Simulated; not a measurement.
# Zr7TiO15: results and run times by method

The system is a supercell of composition Zr7TiO15. A run at the HSE06 level (23 atoms, 1×1×1 shifted k mesh) finished in 5.1 s, on 8 threads of an AMD EPYC 9R45 (Zen 5). Every run below took under ten seconds.

Cell: 23 atoms, edges of 7.358 Å, angles of 121°, 121° and 88.2°, 12.05 Å³ per atom. Single points with forces, computed with an electronic-structure code. Settings: no spin polarisation. Each run used 8 threads of an AMD EPYC 9R45 (Zen 5).
- PBE (plane waves to 420 eV with PAW (an earlier set); 2×2×2 shifted mesh): 1.1 s; gap 0.79 eV, largest force 0.418 eV/Å
- r²SCAN (plane waves to 500 eV with PAW (an earlier set); 1×1×1 shifted mesh): 1.1 s; gap 1.27 eV, largest force 0.102 eV/Å
- HSE06 (plane waves to 420 eV with PAW (an earlier set); 1×1×1 shifted mesh): 5.1 s; gap 2.14 eV, largest force 0.284 eV/Å

No ratio to PBE is drawn for r²SCAN or HSE06, since the runs differ in settings.

The HSE06 run was launched with `dft run input.yaml --threads 8 --pin off --max-ram 18841MiB --backend cpu --events-out ev --progress --plain --runs-dir out`.

Times are wall-clock times, each measured once on a shared host, where other jobs can slow it. The times of the program are those of a development build of December 2026. Gaps lie between the cell's highest filled and lowest empty level on the k mesh. The 1×1×1 mesh is coarse, and a denser one would cost more. The results hold for the settings shown, and need not be converged.
